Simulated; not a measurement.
# The cost of calculations on C2H10B2

C2H10B2 has 14 atoms, and is taken here as neutral and with spin multiplicity 3, which need not be its ground state. A run at the PBE0-D4/def2-TZVP level (184 basis functions) took 3.0 s, on 4 threads of an Arm Neoverse V2. Every run below took under ten seconds.

Neighbour distances: B–C 1.58 Å, B–B 1.81 Å, C–H 1.10 Å, B–H 1.21 to 1.33 Å. Single points, computed with an electronic-structure code. Settings: def2-TZVP (184 functions); unrestricted; no search from other starts. Each one ran with 4 threads of an Arm Neoverse V2.
- PBE-D4 (started from an earlier run): 2.1 s; energy −131.54664 hartree
- r²SCAN-D4 (started from an earlier run): 4.2 s; energy −131.65866 hartree
- PBE0-D4: 3.0 s; energy −131.56405 hartree

No ratio to PBE-D4 is drawn for r²SCAN-D4 or PBE0-D4, because of different settings or a start from an earlier run.

The PBE0-D4 run was launched with `dft run in.yaml --threads 4 --pin off --events-out ev --progress --plain --max-ram 3916MiB`.

Each time is the wall time of a single run on a host shared with other jobs, which makes it rough. The program was a development build of December 2026, and later builds may differ in speed. The results hold for the settings shown, and need not be converged.
